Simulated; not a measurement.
# V2ReOs: results and run times by method

The system is a crystal of composition V2ReOs. A relaxation of cell and atoms at the r²SCAN level (4 atoms, 14×14×14 k mesh) needed 56 s, on 1 thread of an Intel Xeon 6975P-C (Granite Rapids). Every run below took under a minute.

Starting cell: 4 atoms, space group Fm-3m, edges of 4.281 Å, angles of 60°, 13.87 Å³ per atom. Relaxations of cell and atoms, computed with an electronic-structure code. Settings: a 14×14×14 k mesh; no spin polarisation.

| Method | Basis | Relaxed volume (Å³/atom) | Gap (eV) | Wall time | Hardware |
| --- | --- | --- | --- | --- | --- |
| PBE | PAW, 420 eV | 13.86 | none | 44 s | 1 thread, Arm Neoverse V1 |
| r²SCAN | PAW, 500 eV | 13.65 | none | 56 s | 1 thread, Intel Xeon 6975P-C (Granite Rapids) |

No cost ratio is given, since the runs differ in hardware and settings.

The r²SCAN run was launched with `dft run input.yaml --threads 1 --pin off --max-ram 2560MiB --backend cpu --events-out ev --progress --plain --runs-dir out`.

Each time is the wall time of a single run on a host shared with other jobs, which makes it rough. The times of the program are those of a development build of December 2026. The results hold for the settings shown, and need not be converged.
